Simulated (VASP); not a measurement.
# Timings for Pb4: PBE and r²SCAN

The system is a slab of composition Pb4. A run at the r²SCAN level (4 atoms, 6×6×1 k mesh) took 2.0 min in VASP, with 1 MPI rank on an Intel Xeon Platinum 8559C (Emerald Rapids). Every run below took under five minutes.

Cell: 4 atoms, edges of 3.500, 3.500 and 18.574 Å, angles of 90°, 90° and 120°. Single points with forces and stress, computed with VASP 6.6.1. Settings: a 6×6×1 k mesh; no spin polarisation. Each one ran with 1 MPI rank on an Intel Xeon Platinum 8559C (Emerald Rapids).

| Method | Basis | Gap (eV) | Largest force (eV/Å) | Wall time | Notes |
| --- | --- | --- | --- | --- | --- |
| PBE | PAW (Pb_d), 400 eV | none | 0.049 | 37 s |  |
| r²SCAN | PAW (Pb_d), 440 eV | none | 0.079 | 2.0 min | also fields on a grid |

No ratio is drawn from the two times, since the runs differ in settings. The time of r²SCAN includes a first step with PBE, which took 31 s.

Each step of the r²SCAN run was launched with `mpirun -np 1 vasp_std > vasp.out`.

Times are wall-clock times, each measured once on a host shared with other jobs, which makes it rough. The results hold for the settings shown, and need not be converged.
